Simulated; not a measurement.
# How long does r²SCAN take for CH3STe?

CH3STe (SMILES C=[S+][TeH]) has 6 atoms, and is taken here with a charge of +1 and with spin multiplicity 1. A run at the r²SCAN-D4/def2-SVP level (73 basis functions) took 0.98 s, on 2 threads of an Arm Neoverse V2. Every run below took under ten seconds.

Neighbour distances: Te–S 2.40 Å, C–S 1.62 Å, Te–H 1.63 Å, C–H 1.08 Å. Single points, computed with an electronic-structure code. Hardware for each run: 2 threads of an Arm Neoverse V2.
- r²SCAN-D4 (def2-SVP, 73 functions; no search from other starts; core potential): 0.98 s; energy −705.69908 hartree
- HF (STO-3G, 44 functions): 0.20 s; energy −6979.21847 hartree

No cost ratio is given, since the runs differ in settings.

The r²SCAN-D4/def2-SVP run was launched with `dft run input.yaml --threads 2 --pin off --max-ram 4350MiB --events-out events.jsonl --progress --plain --runs-dir runs`.

Each time is the wall time of a single run on a shared host, where other jobs can slow it. The program was a development build of December 2026, and later builds may differ in speed. Unless noted, its times include a search for a lower state from other starts. The results hold for the settings shown, and need not be converged.
